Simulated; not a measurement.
# GaSiH4Br at 2 levels of theory: results, times and hardware

GaSiH4Br (SMILES [SiH3][GaH][Br]) has 7 atoms, and is taken here as neutral and with spin multiplicity 3, which need not be its ground state. A run at the PBE0/def2-TZVPD level (190 basis functions) needed 19 s, on 2 threads of an Intel Xeon 6975P-C (Granite Rapids). Every run below took under a minute.

Neighbour distances: Ga–Br 2.31 Å, Ga–Si 2.40 Å, Ga–H 1.57 Å, Si–H 1.49 to 1.50 Å. Single point, run with an electronic-structure code. Settings: def2-TZVPD (190 functions); unrestricted. PBE0 took 19 s on 2 threads of an Intel Xeon 6975P-C (Granite Rapids). Result: energy −4790.15059 hartree.

Another geometry was used too. Neighbour distances: Ga–Br 2.31 Å, Ga–Si 2.42 Å, Ga–H 1.62 Å, Si–H 1.47 Å. Single point, run with an electronic-structure code. Settings: def2-SVP (102 functions); unrestricted; no search from other starts. r²SCAN-D4 took 2.9 s on 2 threads of an Intel Xeon 6975P-C (Granite Rapids). Result: energy −4790.12520 hartree.

The PBE0/def2-TZVPD run was launched with `dft run input.yaml --threads 2 --pin off --max-ram 4350MiB --events-out events.jsonl --progress --plain --runs-dir runs`.

Each time is the wall time of a single run on a shared host, where other jobs can slow it. The program was a development build of December 2026, and later builds may differ in speed. Unless noted, its times include a search for a lower state from other starts. The results hold for the settings shown, and need not be converged.
